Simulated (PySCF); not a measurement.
# How long does PBE0 take for C7H7FO?

C7H7FO (SMILES CC12C=CC(O1)C(F)=C2) has 16 atoms, and is taken here as neutral and with spin multiplicity 1. An NMR calculation at the PBE0/pcSseg-1 level (188 basis functions) finished in 26 s in PySCF, on 1 thread of an Arm Neoverse V1. Every run below took under five minutes.

Neighbour distances: C–F 1.33 Å, C–O 1.42 to 1.43 Å, C–C 1.32 to 1.54 Å, C–H 1.07 to 1.09 Å. NMR calculations with field gradients, run with PySCF 2.14.0 (with in-house routines). Settings: density fitting. Each one ran with 1 thread of an Arm Neoverse V1.

| Method | Basis | Mean C shielding (ppm) | Mean H shielding (ppm) | HOMO–LUMO gap (eV) | Wall time | Notes |
| --- | --- | --- | --- | --- | --- | --- |
| HCTH407 | ANO-RCC-VDZP (161 functions) | 73.2 | 27.37 | 3.61 | 2.4 min | also a triplet excitation |
| PBE0 | pcSseg-1 (188 functions) | 67.2 | 27.33 | 5.73 | 26 s |  |

No cost ratio is given, since the runs differ in settings.

Each time is the wall time of a single run on a host shared with other jobs, which makes it rough. The results hold for the settings shown, and need not be converged.
